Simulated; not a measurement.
# The cost of calculations on GaAl3N4

The system is a periodic cell of composition GaAl3N4. A relaxation of cell and atoms at the r²SCAN level (16 atoms, 4×4×4 k mesh) took 57 s, on 8 threads of an Intel Xeon Platinum 8259CL (Cascade Lake).

Starting cell: 16 atoms, space group P1, edges of 5.401, 5.401 and 6.237 Å, angles of 90°, 106.8° and 99.6°, 10.72 Å³ per atom. Relaxations of cell and atoms, run with an electronic-structure code. Settings: a 4×4×4 k mesh; no spin polarisation.

| Method | Basis | Relaxed volume (Å³/atom) | Gap (eV) | Wall time | Hardware |
| --- | --- | --- | --- | --- | --- |
| LDA | PAW (an earlier set), 420 eV | 10.42 | 3.26 | 24 s | 8 threads, Arm Neoverse V1 |
| PBE | PAW (an earlier set), 420 eV | 10.92 | 3.27 | 29 s | 8 threads, Arm Neoverse V1 |
| r²SCAN | PAW (an earlier set), 500 eV | 10.65 | 3.89 | 57 s | 8 threads, Intel Xeon Platinum 8259CL (Cascade Lake) |

No ratio to PBE is drawn for r²SCAN, since the runs differ in hardware and settings.

The r²SCAN run was launched with `dft run input.yaml --threads 8 --pin off --max-ram 22528MiB --backend cpu --events-out ev --progress --plain --runs-dir out`.

Times are wall-clock times, each measured once on a shared host, where other jobs can slow it. The program was a development build of December 2026, and later builds may differ in speed. Gaps are read on the k mesh, which can miss the band edges. The results hold for the settings shown, and need not be converged.
